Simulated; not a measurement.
BH2OF3: results and run times by method

BH2OF3 has 7 atoms, and is taken here as neutral and with spin multiplicity 1. A run at the CCSD(T)/def2-TZVPP level (183 basis functions) took 81 s, on 4 threads of an Arm Neoverse N1. Every run below took under five minutes.

Neighbour distances: B–F 1.32 to 1.65 Å, B–O 1.49 Å, O–H 0.96 Å. No bond of normal length joins BHOF3 and H, which come within 1.12 Å. The geometry comes from a search for a transition state. Single points, computed with an electronic-structure code. Each one ran with 4 threads of an Arm Neoverse N1.

Method     Basis                       Energy (hartree)  Correlation energy (hartree)  HOMO–LUMO gap (eV)  Wall time  Notes
LDA        def2-TZVPP (183 functions)  −398.44255        –                             –                   0.95 s
PBE-D4     def2-TZVPP (183 functions)  −400.74839        –                             –                   1.6 s
B97M-V     def2-TZVPP (183 functions)  −401.02128        –                             –                   6.0 s
r²SCAN-D4  def2-TZVPP (183 functions)  −400.97622        –                             –                   3.3 s
HF         STO-3G (27 functions)       −393.60985        –                             –                   0.15 s
B3LYP-D4   def2-TZVPP (183 functions)  −401.15592        –                             –                   2.3 s
PBE0-D4    def2-TZVPP (183 functions)  −400.74985        –                             11.16               1.9 s
ωB97M-V    def2-TZVPP (183 functions)  −401.04456        –                             –                   6.5 s
PBE-QIDH   def2-TZVPP (183 functions)  −400.70389        –                             –                   4.0 s      5 frozen orbitals
MP2        def2-QZVPP (345 functions)  −400.59342        −1.22023                      –                   13 s       5 frozen orbitals
RPA@PBE    def2-TZVPP (183 functions)  −400.96408        −1.67003                      –                   3.9 s      5 frozen orbitals
CCSD(T)    def2-TZVPP (183 functions)  −400.51305        −1.15744                      –                   81 s       5 frozen orbitals

On like hardware and at like settings, PBE-QIDH/def2-TZVPP took about 2.4 times as long as PBE-D4/def2-TZVPP, RPA@PBE/def2-TZVPP about 2.4 times and CCSD(T)/def2-TZVPP about 49 times. No ratio to PBE-D4/def2-TZVPP is drawn for MP2/def2-QZVPP, since the runs differ in settings.

The CCSD(T)/def2-TZVPP run was launched with:
    dft run in.yaml --threads 4 --pin off --events-out ev --progress --plain --max-ram 9574MiB

Times are wall-clock times, each measured once on a shared host, where other jobs can slow it. The program was a development build of December 2026, and later builds may differ in speed. Unless noted, its times include a search for a lower state from other starts. The results hold for the settings shown, and need not be converged.
